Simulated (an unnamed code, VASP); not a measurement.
What r²SCAN cost for ZnBF5

The system is a crystal of composition ZnBF5. A relaxation of cell and atoms at the r²SCAN+rVV10 level (7 atoms, 8×8×8 k mesh) finished in 2.1 min in the unnamed code, on 4 threads of an Arm Neoverse V1.

Starting cell: 7 atoms, space group Immm, edges of 5.555 Å, angles of 141.3°, 110.7° and 82.3°, 13.89 Å³ per atom. Relaxation of cell and atoms, computed with the unnamed code. Further output: fields on a grid. Settings: plane waves to 500 eV with PAW; an 8×8×8 k mesh; no spin polarisation. r²SCAN+rVV10 took 2.1 min on 4 threads of an Arm Neoverse V1. Result: relaxed volume 12.45 Å³/atom, gap 3.83 eV.

The cell is the same as at the start above. Single point with forces and stress, run with VASP 6.6.1. Settings: plane waves to 1350 eV with PAW (B_h, F_h, Zn); an 8×8×8 k mesh; no spin polarisation; PBEsol. Result: gap 3.13 eV, pressure 0.0 GPa, largest force 0.080 eV/Å.

The r²SCAN+rVV10 run was launched with:
    dft run input.yaml --threads 4 --pin off --max-ram 4608MiB --backend cpu --events-out ev --progress --plain --runs-dir out

Times are wall-clock times, each measured once on a host shared with other jobs, which makes it rough. The unnamed code was a development build of December 2026, and later builds may differ in speed. Gaps are read on the k mesh, which can miss the band edges. Results belong to these settings; their convergence is not shown here.
